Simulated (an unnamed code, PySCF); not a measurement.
Timings for C3H8S2: PBE, CCSD(T) and more

C3H8S2 has 13 atoms, and is taken here with a charge of +1 and with spin multiplicity 2. A run at the CCSD(T)/cc-pVDZ level (118 basis functions) finished in 2.0 min in the unnamed code, on 1 thread of an AMD EPYC 9R45 (Zen 5).

Neighbour distances: C–S 1.81 Å, C–C 1.52 Å, S–H 1.34 Å, C–H 1.09 to 1.10 Å. Single points, run with the unnamed code. Settings: unrestricted.

Method   Basis                    Energy (hartree)  Correlation energy (hartree)  Wall time  Hardware                         Notes
PBE      cc-pVDZ (118 functions)  −914.70770        –                             13 s       1 thread, AMD EPYC 9R45 (Zen 5)
SVWN5    cc-pVDZ (118 functions)  −911.34412        –                             6.3 s      1 thread, AMD EPYC 9R45 (Zen 5)
r²SCAN   cc-pVDZ (118 functions)  −915.08886        –                             25 s       1 thread, AMD EPYC 9R45 (Zen 5)
HF       cc-pVDZ (118 functions)  −913.02929        –                             6.3 s      1 thread, AMD EPYC 9R45 (Zen 5)
B3LYP    6-31G* (99 functions)    −915.19967        –                             14 s       1 thread, AMD EPYC 9R45 (Zen 5)
PBE0     cc-pVDZ (118 functions)  −914.78739        –                             11 s       1 thread, AMD EPYC 9R45 (Zen 5)
MP2      cc-pVDZ (118 functions)  −913.70212        −0.67284                      6.3 s      1 thread, AMD EPYC 9R45 (Zen 5)  13 frozen orbitals
RPA@PBE  cc-pVDZ (118 functions)  −914.19863        −1.23153                      18 s       1 thread, Arm Neoverse V2        no frozen orbitals
CCSD(T)  cc-pVDZ (118 functions)  −913.80251        −0.77322                      2.0 min    1 thread, AMD EPYC 9R45 (Zen 5)  13 frozen orbitals

No ratio to PBE/cc-pVDZ is drawn for the higher levels, because of different hardware or settings or searches for a lower state. MP2/cc-pVDZ gives 87 % of the correlation energy of CCSD(T)/cc-pVDZ.

Another geometry was used too. Neighbour distances: C–S 1.82 to 1.83 Å, C–C 1.52 Å, S–H 1.33 Å, C–H 1.09 Å. Single points, run with PySCF 2.14.0. Settings: cc-pVDZ (118 functions); unrestricted.

Method  Energy (hartree)  Notes
PBE     −914.70712
r²SCAN  −915.08865
B3LYP   −915.24507
B2PLYP  −914.77870        13 frozen orbitals

The CCSD(T)/cc-pVDZ run was launched with:
    dft run input.yaml --threads 1 --pin off --max-ram 3480MiB --events-out events.jsonl --progress --plain --runs-dir runs

Each time is the wall time of a single run on a host shared with other jobs, which makes it rough. The unnamed code was a development build of December 2026, and later builds may differ in speed. Unless noted, its times include a search for a lower state from other starts. Results belong to these settings; their convergence is not shown here.
